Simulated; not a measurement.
Timings for C2H8GaNSi: PBE, CCSD(T) and more

C2H8GaNSi (SMILES [NH2][Ga]1[CH2]C[SiH2]1) has 13 atoms, and is taken here as neutral and with spin multiplicity 1. A run at the CCSD(T)/def2-TZVPP level (295 basis functions) finished in 3.7 s, on one NVIDIA H100 GPU and 2 threads of an AMD EPYC 7R13 (Zen 3). Every run below took under ten seconds.

Neighbour distances include: Ga–Si 2.40 Å, Ga–N 1.81 Å, Ga–C 2.01 Å, Si–C 1.92 Å. Single points, computed with an electronic-structure code. Each one ran with one NVIDIA H100 GPU and 2 threads of an AMD EPYC 7R13 (Zen 3).

Method     Basis                       Energy (hartree)  Correlation energy (hartree)  HOMO–LUMO gap (eV)  Dipole (D)  Wall time  Notes
PBE-D4     def2-TZVPP (295 functions)  −2349.57834       –                             3.82                1.68        1.7 s      also forces
r²SCAN-D4  def2-TZVPP (295 functions)  −2350.07418       –                             4.20                1.62        1.9 s      also forces
B3LYP-D4   def2-TZVPP (295 functions)  −2350.28338       –                             5.22                1.59        1.6 s      also forces
PBE0-D4    def2-TZVPP (295 functions)  −2349.66205       –                             5.61                –           1.5 s
ωB97X-V    def2-TZVPP (295 functions)  −2349.92676       –                             9.75                –           2.0 s
B2PLYP     def2-TZVPP (295 functions)  −2349.58068       –                             –                   –           1.9 s      17 frozen orbitals
MP2        def2-QZVPP (570 functions)  −2348.34151       −1.20835                      –                   –           4.9 s      17 frozen orbitals
CCSD(T)    def2-TZVPP (295 functions)  −2348.07227       −0.99412                      –                   –           3.7 s      17 frozen orbitals

No ratio to PBE-D4/def2-TZVPP is drawn for the higher levels, because of different settings or a GPU on a shared host.

The CCSD(T)/def2-TZVPP run was launched with:
    dft run in.yaml --threads 2 --pin off --events-out ev --progress --plain --max-ram 22528MiB --backend cuda --devices 0, --max-vram 18GiB

Times are wall-clock times, each measured once on a shared host, where other jobs can slow it. Other jobs may have used the GPU too. The times of the program are those of a development build of December 2026. Unless noted, its times include a search for a lower state from other starts. The results hold for the settings shown, and need not be converged.
